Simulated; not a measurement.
# C5H9BClF: results and run times by method

C5H9BClF (SMILES FB(Cl)C1CCCC1) has 17 atoms, and is taken here as neutral and with spin multiplicity 1. A run at the CCSD(T)/def2-SVP level (161 basis functions) finished in 80 s, on 2 threads of an Intel Xeon at 2.7 GHz. Every run below took under five minutes.

Neighbour distances include: B–Cl 1.77 Å, B–F 1.32 Å, C–C 1.54 to 1.55 Å, B–C 1.56 Å. Single points, run with an electronic-structure code. Hardware for each run: 2 threads of an Intel Xeon at 2.7 GHz.

| Method | Basis | Energy (hartree) | Correlation energy (hartree) | Wall time | Notes |
| --- | --- | --- | --- | --- | --- |
| MP2 | def2-TZVPP (385 functions) | −779.83835 | −1.38516 | 23 s | 12 frozen orbitals |
| CCSD(T) | def2-SVP (161 functions) | −779.14570 | −1.20773 | 80 s | 12 frozen orbitals |

No ratio is drawn from the two times, since the runs differ in settings.

Another geometry was used too. Neighbour distances include: B–Cl 1.71 Å, B–F 1.32 Å, C–C 1.53 to 1.54 Å, B–C 1.58 Å. Single point, run with an electronic-structure code. Settings: def2-SVP (161 functions); no search from other starts. r²SCAN-D4 took 3.3 s on 2 threads of an Intel Xeon at 2.7 GHz. Result: energy −780.37018 hartree.

The CCSD(T)/def2-SVP run was launched with `dft run input.yaml --threads 2 --pin off --max-ram 5220MiB --events-out events.jsonl --progress --plain --runs-dir runs`.

Each time is the wall time of a single run on a host shared with other jobs, which makes it rough. The times of the program are those of a development build of December 2026. Unless noted, its times include a search for a lower state from other starts. The results hold for the settings shown, and need not be converged.
